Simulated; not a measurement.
# LiGeSi2H4F at 3 levels of theory: results, times and hardware

LiGeSi2H4F has 9 atoms, and is taken here as neutral and with spin multiplicity 1. A run at the CCSD(T)/def2-SVP level (111 basis functions) needed 44 s, on 2 threads of an AMD EPYC (Zen 3). Every run below took under a minute.

Neighbour distances include: Ge–Si 2.29 Å, Li–Ge 2.73 Å, Si–Si 2.32 Å, Si–F 1.72 Å. Single points, run with an electronic-structure code. Each one ran with 2 threads of an AMD EPYC (Zen 3).
- PBE0 (def2-TZVPD, 233 functions; also forces): 34 s; energy −2765.27055 hartree, HOMO–LUMO gap 3.57 eV, dipole 3.59 D
- MP2 (def2-TZVPP, 238 functions; 20 frozen orbitals): 36 s; energy −2763.35552 hartree, correlation energy −0.78768 hartree
- CCSD(T) (def2-SVP, 111 functions; 20 frozen orbitals): 44 s; energy −2762.64521 hartree, correlation energy −0.67767 hartree

No ratio to PBE0/def2-TZVPD is drawn for MP2/def2-TZVPP or CCSD(T)/def2-SVP, since the runs differ in settings.

The CCSD(T)/def2-SVP run was launched with `dft run input.yaml --threads 2 --pin off --max-ram 4350MiB --events-out events.jsonl --progress --plain --runs-dir runs`.

Each time is the wall time of a single run on a host shared with other jobs, which makes it rough. The program was a development build of December 2026, and later builds may differ in speed. Unless noted, its times include a search for a lower state from other starts. The results hold for the settings shown, and need not be converged.
